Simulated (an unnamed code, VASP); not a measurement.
# NaO4I at 2 levels of theory: results, times and hardware

The system is a crystal of composition NaO4I. A relaxation of cell and atoms at the r²SCAN+rVV10 level (6 atoms, 6×6×4 k mesh) took 38 min in VASP, with 1 MPI rank on an Intel Xeon.

Starting cell: 6 atoms, space group P4/mmm, edges of 3.482, 3.482 and 5.735 Å, angles of 90°, 11.59 Å³ per atom. Relaxation of cell and atoms, run with VASP 6.6.1. Settings: plane waves to 660 eV with PAW (I, Na_pv, O); a 6×6×4 k mesh; no spin polarisation. r²SCAN+rVV10 took 38 min with 1 MPI rank on an Intel Xeon. Result: relaxed volume 11.18 Å³/atom, no gap.

The time of r²SCAN+rVV10 includes a first relaxation with PBE, which took 4.6 min.

Starting cell: 12 atoms, space group P1, edges of 6.987, 3.453 and 5.701 Å, angles of 89.2°, 90.5° and 91.4°, 11.46 Å³ per atom. Relaxation of cell and atoms, computed with the unnamed code. Settings: plane waves to 420 eV with PAW; a 4×6×4 k mesh; no spin polarisation; PBEsol. Result: relaxed volume 14.82 Å³/atom, gap 0.95 eV.

Each step of the r²SCAN+rVV10 run was launched with `mpirun -np 1 vasp_std > vasp.out`.

Times are wall-clock times, each measured once on a shared host, where other jobs can slow it. Gaps are read on the k mesh, which can miss the band edges. Results belong to these settings; their convergence is not shown here.
